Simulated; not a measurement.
# C4H8ClFO at 3 levels of theory: results, times and hardware

C4H8ClFO (SMILES CC(O)CC(F)Cl) has 15 atoms, and is taken here as neutral and with spin multiplicity 1. A run at the CCSD(T)/def2-SVP level (142 basis functions) needed 41 s, on 4 threads of an Arm Neoverse V1.

Neighbour distances include: C–Cl 1.81 Å, C–F 1.36 Å, C–O 1.42 Å, C–C 1.52 to 1.53 Å. Single points, run with an electronic-structure code. Hardware for each run: 4 threads of an Arm Neoverse V1.

| Method | Basis | Energy (hartree) | Correlation energy (hartree) | Wall time | Notes |
| --- | --- | --- | --- | --- | --- |
| MP2 | def2-TZVPP (340 functions) | −791.44371 | −1.36811 | 13 s | 11 frozen orbitals |
| CCSD(T) | def2-SVP (142 functions) | −790.69192 | −1.16539 | 41 s | 11 frozen orbitals |

No cost ratio is given, since the runs differ in settings.

Another geometry was used too. Neighbour distances include: C–Cl 1.79 Å, C–F 1.36 Å, C–O 1.41 Å, C–C 1.52 to 1.54 Å. Single point, run with an electronic-structure code. Settings: def2-SVP (142 functions); no search from other starts. r²SCAN-D4 took 2.3 s on 4 threads of an Arm Neoverse V1. Result: energy −791.90664 hartree.

The CCSD(T)/def2-SVP run was launched with `dft run input.yaml --threads 4 --pin off --max-ram 7830MiB --events-out events.jsonl --progress --plain --runs-dir runs`.

Each time is the wall time of a single run on a host shared with other jobs, which makes it rough. The program was a development build of December 2026, and later builds may differ in speed. Unless noted, its times include a search for a lower state from other starts. The results hold for the settings shown, and need not be converged.
